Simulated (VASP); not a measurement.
# How long does r²SCAN take for NaHg3?

The system is a crystal of composition NaHg3. A run at the r²SCAN level (4 atoms, 10×10×10 k mesh) needed 6.4 min in VASP, with 1 MPI rank on an AMD EPYC (Zen 5).

Cell: 4 atoms, space group Fm-3m, edges of 5.178 Å, angles of 60°, 24.54 Å³ per atom. Single points, computed with VASP 6.6.1. Settings: no spin polarisation.

| Method | Basis | k mesh | Gap (eV) | Pressure (GPa) | Wall time | Hardware | Notes |
| --- | --- | --- | --- | --- | --- | --- | --- |
| PBE | PAW (Hg, Na_pv), 520 eV | 4×4×4 | none | 1.6 | 25 s | 1 MPI rank, Intel Xeon Platinum 8488C (Sapphire Rapids) | also fields on a grid |
| r²SCAN | PAW (Hg, Na_pv), 550 eV | 10×10×10 | none | 0.1 | 6.4 min | 1 MPI rank, AMD EPYC (Zen 5) |  |

No ratio is drawn from the two times, since the runs differ in hardware and settings. The time of r²SCAN includes a first step with PBE, which took 84 s.

Each step of the r²SCAN run was launched with `mpirun -np 1 vasp_std > vasp.out`.

Each time is the wall time of a single run on a shared host, where other jobs can slow it. Results belong to these settings; their convergence is not shown here.
